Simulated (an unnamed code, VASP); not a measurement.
# What r²SCAN cost for RhAlO3

The system is a crystal of composition RhAlO3. A relaxation of cell and atoms at the r²SCAN+rVV10 level (5 atoms, 6×6×6 k mesh) finished in 44 min in VASP, with 1 MPI rank on an AMD EPYC (Zen 5).

Starting cell: 5 atoms, space group R3m, edges of 3.986 Å, angles of 88.2°, 12.65 Å³ per atom. Relaxation of cell and atoms, run with VASP 6.6.1. Settings: plane waves to 660 eV with PAW (Al, O, Rh_pv); a 6×6×6 k mesh; no spin polarisation. r²SCAN+rVV10 took 44 min with 1 MPI rank on an AMD EPYC (Zen 5). Result: relaxed volume 13.00 Å³/atom, no gap.

The time of r²SCAN+rVV10 includes a first relaxation with PBE, which took 5.9 min.

Starting cell: 10 atoms, space group P1, edges of 3.996, 7.905 and 3.989 Å, angles of 88.3°, 87.8° and 89°, 12.58 Å³ per atom. Relaxation of cell and atoms, computed with the unnamed code. Settings: plane waves to 420 eV with PAW; a 4×2×4 k mesh; no spin polarisation; PBEsol. Result: relaxed volume 10.37 Å³/atom, no gap.

Each step of the r²SCAN+rVV10 run was launched with `mpirun -np 1 vasp_std > vasp.out`.

Each time is the wall time of a single run on a host shared with other jobs, which makes it rough. Results belong to these settings; their convergence is not shown here.
